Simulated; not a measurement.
# C6H4F2: results and run times by method

C6H4F2 has 12 atoms, and is taken here with a charge of +1 and with spin multiplicity 2. A run at the CCSD(T)/def2-TZVPP level (304 basis functions) finished in 52 s, on one NVIDIA H100 GPU and 2 threads of an AMD EPYC 7R13 (Zen 3). Every run below took under a minute.

Neighbour distances: C–F 1.33 Å, C–C 1.38 to 1.39 Å, C–H 1.08 Å. Single points, run with an electronic-structure code. Settings: unrestricted. Each run used one NVIDIA H100 GPU and 2 threads of an AMD EPYC 7R13 (Zen 3).

| Method | Basis | Energy (hartree) | Correlation energy (hartree) | Wall time | Notes |
| --- | --- | --- | --- | --- | --- |
| PBE-D4 | def2-TZVPP (304 functions) | −430.08523 | – | 3.8 s |  |
| r²SCAN-D4 | def2-TZVPP (304 functions) | −430.34454 | – | 4.8 s |  |
| B3LYP-D4 | def2-TZVPP (304 functions) | −430.57088 | – | 6.0 s |  |
| PBE0-D4 | def2-TZVPP (304 functions) | −430.09413 | – | 3.4 s |  |
| ωB97M-V | def2-TZVPP (304 functions) | −430.41551 | – | 10 s |  |
| B2PLYP | def2-TZVPP (304 functions) | −430.24037 | – | 4.6 s | 8 frozen orbitals |
| MP2 | def2-QZVPP (576 functions) | −429.75513 | −1.46852 | 18 s | 8 frozen orbitals |
| CCSD(T) | def2-TZVPP (304 functions) | −429.72995 | −1.46131 | 52 s | 8 frozen orbitals |

No ratio to PBE-D4/def2-TZVPP is drawn for the higher levels, because of different settings or searches for a lower state.

The CCSD(T)/def2-TZVPP run was launched with `dft run in.yaml --threads 2 --pin off --events-out ev --progress --plain --max-ram 22528MiB --backend cuda --devices 0, --max-vram 18GiB`.

Times are wall-clock times, each measured once on a host shared with other jobs, which makes it rough. Other jobs may have used the GPU too. The program was a development build of December 2026, and later builds may differ in speed. Unless noted, its times include a search for a lower state from other starts. The results hold for the settings shown, and need not be converged.
